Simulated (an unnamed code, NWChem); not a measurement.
Be2Cl2F2: results and run times by method

Be2Cl2F2 has 6 atoms, and is taken here as neutral and with spin multiplicity 1. A run at the CCSD(T)/def2-TZVPP level (184 basis functions) finished in 57 s in the unnamed code, on 4 threads of an Arm Neoverse V1, building on an earlier run.

Neighbour distances: Be–Cl 1.83 Å, Be–F 1.59 Å, Be–Be 2.26 Å. Single points, computed with the unnamed code. Settings: no search from other starts; started from an earlier run. Each one ran with 4 threads of an Arm Neoverse V1.

Method        Basis                       Energy (hartree)  Correlation energy (hartree)  HOMO–LUMO gap (eV)  Wall time  Notes
BLYP-D4       def2-TZVP (174 functions)   −1150.03023       –                             6.21                1.5 s
PBE-D4        def2-TZVP (174 functions)   −1149.41948       –                             6.37                1.2 s
B97M-V        def2-TZVP (174 functions)   −1149.78605       –                             6.96                4.5 s
r²SCAN-D4     def2-TZVP (174 functions)   −1149.89369       –                             7.30                2.8 s
B3LYP-D4      def2-TZVP (174 functions)   −1150.10317       –                             7.92                2.1 s
CAM-B3LYP-D4  def2-TZVP (174 functions)   −1150.01886       –                             10.51               1.8 s
PBE0-D4       def2-TZVP (174 functions)   −1149.50538       –                             8.51                1.6 s
MP2           def2-TZVP (174 functions)   −1148.64143       −1.01014                      –                   1.2 s      12 frozen orbitals
RPA@PBE       def2-TZVP (174 functions)   −1149.16663       −1.59145                      –                   2.6 s      12 frozen orbitals
CCSD(T)       def2-TZVPP (184 functions)  −1148.72045       −1.08911                      –                   57 s       12 frozen orbitals

No ratio to PBE-D4/def2-TZVP is drawn for the higher levels, because of different settings or a start from an earlier run.

Another geometry was used too. Neighbour distances: Be–Cl 1.77 Å, Be–F 1.56 Å, Be–Be 2.24 Å. Single points, run with NWChem 7.3.0. Each run used 1 thread of an AMD EPYC 9R45 (Zen 5).

Method  Basis                    Energy (hartree)  Correlation energy (hartree)  HOMO–LUMO gap (eV)  Dipole (D)  Notes
HF      def2-SVP (82 functions)  −1147.02425       –                             14.75               0.02        also forces
PBE0    def2-SVP (82 functions)  −1148.90123       –                             9.02                0.02        also forces
CCSD    STO-3G (38 functions)    −1134.69149       −0.11971                      –                   –           12 frozen orbitals

No ratio to HF/def2-SVP is drawn for PBE0/def2-SVP or CCSD/STO-3G, since the runs differ in settings.

The CCSD(T)/def2-TZVPP run was launched with:
    dft run in.yaml --threads 4 --pin off --events-out ev --progress --plain --max-ram 3916MiB

Each time is the wall time of a single run on a shared host, where other jobs can slow it. The unnamed code was a development build of December 2026, and later builds may differ in speed. Results belong to these settings; their convergence is not shown here.
